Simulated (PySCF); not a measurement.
How long does TPSSh take for CH7Bi?

CH7Bi has 9 atoms, and is taken here as neutral and with spin multiplicity 1. A run at the TPSSh level (75 basis functions) needed 4.3 s in PySCF, on 2 threads of an AMD EPYC 9R14 (Zen 4), building on an earlier run. Every run below took under ten seconds.

Neighbour distances: C–Bi 2.32 Å, Bi–H 1.81 to 1.86 Å, C–H 1.10 Å. Single points with forces, run with PySCF 2.14.0. Settings: Bi def2-SVP with ECP60, C def2-SVP, H def2-SVP (75 functions); density fitting; started from an earlier run. Each one ran with 2 threads of an AMD EPYC 9R14 (Zen 4).

Method  Energy (hartree)  HOMO–LUMO gap (eV)  Dipole (D)  Wall time
BLYP    −256.66137        2.58                0.69        3.6 s
HF      −255.25713        9.85                0.62        0.80 s
TPSSh   −256.68985        3.53                0.72        4.3 s
ωB97X   −256.75636        8.44                0.55        3.5 s

No ratio to BLYP is drawn for TPSSh or ωB97X, because of a start from an earlier run.

The TPSSh run was launched with:
    OMP_NUM_THREADS=2 python run.py

Times are wall-clock times, each measured once on a shared host, where other jobs can slow it. The results hold for the settings shown, and need not be converged.
